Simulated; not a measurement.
# How long does r²SCAN take for C4H6O4S?

C4H6O4S (SMILES O=S1(=O)OCC=C1CO) has 15 atoms, and is taken here as neutral and with spin multiplicity 1. A run at the r²SCAN-D4/def2-SVP level (160 basis functions) needed 0.98 s, on 4 threads of an AMD EPYC 9R45 (Zen 5). Every run below took under ten seconds.

Neighbour distances include: S–O 1.43 to 1.63 Å, C–S 1.79 Å, C–O 1.41 Å, C–C 1.31 to 1.50 Å. Single points, run with an electronic-structure code. Each one ran with 4 threads of an AMD EPYC 9R45 (Zen 5).

| Method | Basis | Energy (hartree) | Wall time | Notes |
| --- | --- | --- | --- | --- |
| r²SCAN-D4 | def2-SVP (160 functions) | −854.28575 | 0.98 s | no search from other starts |
| HF | STO-3G (55 functions) | −841.20816 | 0.18 s |  |

No ratio is drawn from the two times, since the runs differ in settings.

The r²SCAN-D4/def2-SVP run was launched with `dft run input.yaml --threads 4 --pin off --max-ram 7830MiB --events-out events.jsonl --progress --plain --runs-dir runs`.

Each time is the wall time of a single run on a shared host, where other jobs can slow it. The times of the program are those of a development build of December 2026. Unless noted, its times include a search for a lower state from other starts. Results belong to these settings; their convergence is not shown here.
